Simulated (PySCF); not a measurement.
# C8H11N: results and run times by method

C8H11N (SMILES Cc1cccc(C)c1N) has 20 atoms, and is taken here as neutral and with spin multiplicity 1. An NMR calculation at the PBE0/pcSseg-1 level (208 basis functions) finished in 81 s in PySCF, on 1 thread of an Intel Xeon at 2.5 GHz. Every run below took under five minutes.

Neighbour distances: C–N 1.39 Å, C–C 1.39 to 1.50 Å, N–H 1.01 Å, C–H 1.09 to 1.11 Å. NMR calculations, run with PySCF 2.14.0 (with in-house routines). Settings: pcSseg-1 (208 functions); density fitting; continuum solvent, chloroform. Each one ran with 1 thread of an Intel Xeon at 2.5 GHz.
- PBE0: 81 s; mean C shielding 81.9 ppm, mean H shielding 27.51 ppm, HOMO–LUMO gap 5.92 eV
- WP04: 1.7 min; mean C shielding 69.0 ppm, mean H shielding 27.94 ppm, HOMO–LUMO gap 5.02 eV
- ωB97X-D: 1.8 min; mean C shielding 80.9 ppm, mean H shielding 27.63 ppm, HOMO–LUMO gap 9.37 eV

Each time is the wall time of a single run on a shared host, where other jobs can slow it. The results hold for the settings shown, and need not be converged.
